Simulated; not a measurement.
# The cost of calculations on C2H9AlSi

C2H9AlSi has 13 atoms, and is taken here with a charge of +1 and with spin multiplicity 2. A run at the CCSD(T)/cc-pVDZ level (109 basis functions) finished in 1.9 min, on 1 thread of an Intel Xeon Platinum 8259CL (Cascade Lake). Every run below took under five minutes.

Neighbour distances include: Al–Si 2.46 Å, Si–C 1.88 Å, Si–H 1.50 Å, Al–H 1.59 Å. Single points, run with an electronic-structure code. Settings: cc-pVDZ (109 functions); unrestricted. Each run used 1 thread of an Intel Xeon Platinum 8259CL (Cascade Lake).

| Method | Energy (hartree) | Correlation energy (hartree) | Wall time | Notes |
| --- | --- | --- | --- | --- |
| BLYP | −613.14025 | – | 21 s |  |
| PBE | −612.79531 | – | 21 s |  |
| r²SCAN | −613.10199 | – | 36 s |  |
| HF | −611.51422 | – | 9.9 s |  |
| B3LYP | −613.25427 | – | 28 s |  |
| BHLYP | −613.15189 | – | 27 s |  |
| PBE0 | −612.86975 | – | 29 s |  |
| MP2 | −611.95620 | −0.44198 | 12 s | 12 frozen orbitals |
| CCSD(T) | −612.03943 | −0.52521 | 1.9 min | 12 frozen orbitals |

No ratio to PBE is drawn for the higher levels, because of different settings or searches for a lower state. MP2 gives 84 % of the correlation energy of CCSD(T).

The CCSD(T) run was launched with `dft run job.yaml --threads 1 --pin off --max-ram 2610MiB --events-out events.jsonl --progress --plain --runs-dir runs`.

Times are wall-clock times, each measured once on a shared host, where other jobs can slow it. The program was a development build of December 2026, and later builds may differ in speed. Unless noted, its times include a search for a lower state from other starts. The results hold for the settings shown, and need not be converged.
